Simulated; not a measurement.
The cost of calculations on W3Se5

W3Se5 has 8 atoms, and is taken here with a charge of −1 and with spin multiplicity 2. A run at the PBE0-D4/def2-SVP level (256 basis functions) finished in 1.7 min, on 4 threads of an Arm Neoverse V1. Every run below took under five minutes.

Neighbour distances: W–W 2.33 to 2.85 Å, W–Se 2.39 to 2.71 Å. Single points, computed with an electronic-structure code. Settings: def2-SVP (256 functions); unrestricted; no search from other starts; core potential. Hardware for each run: 4 threads of an Arm Neoverse V1.

Method     Energy (hartree)  Wall time  Notes
PBE-D4     −12206.41314      35 s       started from an earlier run
r²SCAN-D4  −12208.12823      1.7 min    started from an earlier run
PBE0-D4    −12206.58758      1.7 min

No ratio to PBE-D4 is drawn for r²SCAN-D4 or PBE0-D4, because of different settings or a start from an earlier run.

The PBE0-D4 run was launched with:
    dft run in.yaml --threads 4 --pin off --events-out ev --progress --plain --max-ram 6963MiB

Times are wall-clock times, each measured once on a host shared with other jobs, which makes it rough. The times of the program are those of a development build of December 2026. Results belong to these settings; their convergence is not shown here.
